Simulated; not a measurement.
# Timings for B2Si3C2: PBE and r²SCAN

The system is a crystal of composition B2Si3C2. A run at the r²SCAN level (7 atoms, 14×14×14 k mesh) finished in 2.1 min, on 1 thread of an Intel Xeon Platinum 8259CL (Cascade Lake). Every run below took under five minutes.

Cell: 7 atoms, space group Immm, edges of 8.089 Å, angles of 160.2°, 153.3° and 33.5°, 11.50 Å³ per atom. Single points with forces and stress, run with an electronic-structure code. Settings: a 14×14×14 k mesh; no spin polarisation. Hardware for each run: 1 thread of an Intel Xeon Platinum 8259CL (Cascade Lake).

| Method | Basis | Gap (eV) | Pressure (GPa) | Largest force (eV/Å) | Wall time | Notes |
| --- | --- | --- | --- | --- | --- | --- |
| PBE | PAW, 420 eV | none | 0.0 | 0.001 | 3.5 min | also DOS, populations and fields on a grid |
| r²SCAN | PAW, 500 eV | none | −2.3 | 0.057 | 2.1 min |  |

No ratio is drawn from the two times, since the runs differ in settings.

The r²SCAN run was launched with `dft run input.yaml --threads 1 --pin off --max-ram 2560MiB --backend cpu --events-out ev --progress --plain --runs-dir out`.

Times are wall-clock times, each measured once on a host shared with other jobs, which makes it rough. The program was a development build of December 2026, and later builds may differ in speed. Results belong to these settings; their convergence is not shown here.
